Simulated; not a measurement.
# How long does CCSD(T) take for CH8GeN?

CH8GeN (SMILES [CH3][GeH2][NH3+]) has 11 atoms, and is taken here with a charge of +1 and with spin multiplicity 1. A run at the CCSD(T)/def2-TZVP level (158 basis functions) took 38 s, on 2 threads of an Arm Neoverse V1. Every run below took under a minute.

Neighbour distances include: Ge–N 2.07 Å, Ge–C 1.94 Å, Ge–H 1.54 Å, N–H 1.02 Å. Single points, computed with an electronic-structure code. Each one ran with 2 threads of an Arm Neoverse V1.

| Method | Basis | Energy (hartree) | Correlation energy (hartree) | HOMO–LUMO gap (eV) | Wall time | Notes |
| --- | --- | --- | --- | --- | --- | --- |
| PBE0 | def2-TZVPD (200 functions) | −2174.11174 | – | 8.76 | 6.0 s | also forces |
| CCSD(T) | def2-TZVP (158 functions) | −2172.87734 | −0.69498 | – | 38 s | 11 frozen orbitals |

No cost ratio is given, since the runs differ in settings.

Another geometry was used too. Neighbour distances include: Ge–N 2.08 Å, Ge–C 1.95 Å, Ge–H 1.50 Å, N–H 1.02 Å. Single point, run with an electronic-structure code. Settings: def2-SVP (100 functions); no search from other starts. r²SCAN-D4 took 1.7 s on 2 threads of an Arm Neoverse V1. Result: energy −2174.05158 hartree.

The CCSD(T)/def2-TZVP run was launched with `dft run input.yaml --threads 2 --pin off --max-ram 4350MiB --events-out events.jsonl --progress --plain --runs-dir runs`.

Times are wall-clock times, each measured once on a shared host, where other jobs can slow it. The times of the program are those of a development build of December 2026. Unless noted, its times include a search for a lower state from other starts. The results hold for the settings shown, and need not be converged.
